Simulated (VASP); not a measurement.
# How long does HSE06 take for TiC2N2S2?

The system is a crystal of composition TiC2N2S2. A run at the HSE06 level (7 atoms, 3×2×2 k mesh) took 7.6 min in VASP, with 1 MPI rank on an AMD EPYC 7R13 (Zen 3). Every run below took under ten minutes.

Cell: 7 atoms, space group C2/m, edges of 3.650, 5.604 and 6.215 Å, angles of 73.5°, 90° and 109°, 16.38 Å³ per atom. Single points with forces and stress, run with VASP 6.6.1. Settings: plane waves to 520 eV with PAW (C, N, S, Ti_sv); no spin polarisation.

| Method | k mesh | Gap (eV) | Pressure (GPa) | Largest force (eV/Å) | Wall time | Hardware | Notes |
| --- | --- | --- | --- | --- | --- | --- | --- |
| PBE | 5×5×3 | none | 4.2 | 1.959 | 62 s | 1 MPI rank, Intel Xeon Platinum 8488C (Sapphire Rapids) |  |
| HSE06 | 3×2×2 | none | 1.0 | 3.221 | 7.6 min | 1 MPI rank, AMD EPYC 7R13 (Zen 3) | PRECFOCK = Fast; symmetry off; also fields on a grid |

No cost ratio is given, since the runs differ in hardware and settings. The forces show that the atoms are well away from equilibrium. The time of HSE06 includes a first step with PBE, which took 47 s.

Each step of the HSE06 run was launched with `mpirun -np 1 vasp_std > vasp.out`.

Each time is the wall time of a single run on a host shared with other jobs, which makes it rough. The 3×2×2 mesh is coarse, and a denser one would cost more. The results hold for the settings shown, and need not be converged.
